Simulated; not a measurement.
# LiZn32S32: results and run times by method

The system is a supercell of composition LiZn32S32 with a charge of +1 per cell. A run at the HSE06 level (65 atoms, 1×1×1 shifted k mesh) finished in 40 s, on one NVIDIA H100 GPU and 4 threads of an AMD EPYC 7R13 (Zen 3). Every run below took under a minute.

Cell: 65 atoms, edges of 10.713 Å, angles of 90°, 18.91 Å³ per atom. Single point with forces, populations and analysis of states, run with an electronic-structure code. Settings: plane waves to 420 eV with PAW; a 1×1×1 shifted k mesh; no spin polarisation; symmetry off. HSE06 took 40 s on one NVIDIA H100 GPU and 4 threads of an AMD EPYC 7R13 (Zen 3). Result: gap 4.42 eV, largest force 0.097 eV/Å.

Starting cell: 65 atoms, edges of 10.713 Å, angles of 90°, 18.91 Å³ per atom. Its atoms' positions may differ from those above. Relaxation of the atoms, run with an electronic-structure code. Further output: populations. Settings: plane waves to 420 eV with PAW; a 1×1×1 shifted k mesh; no spin polarisation; symmetry off. PBEsol took 20 s on one NVIDIA H100 GPU and 4 threads of an AMD EPYC 7R13 (Zen 3). Result: gap 2.19 eV.

The HSE06 run was launched with `dft run in.yaml --threads 4 --pin off --max-ram 42750MiB --runs-dir r --events-out ev --progress --plain --backend cuda --devices 0, --max-vram 37GiB`.

Times are wall-clock times, each measured once on a host shared with other jobs, which makes it rough. Other jobs may have used the GPU too. The times of the program are those of a development build of December 2026. Gaps lie between the cell's highest filled and lowest empty level on the k mesh. Results belong to these settings; their convergence is not shown here.
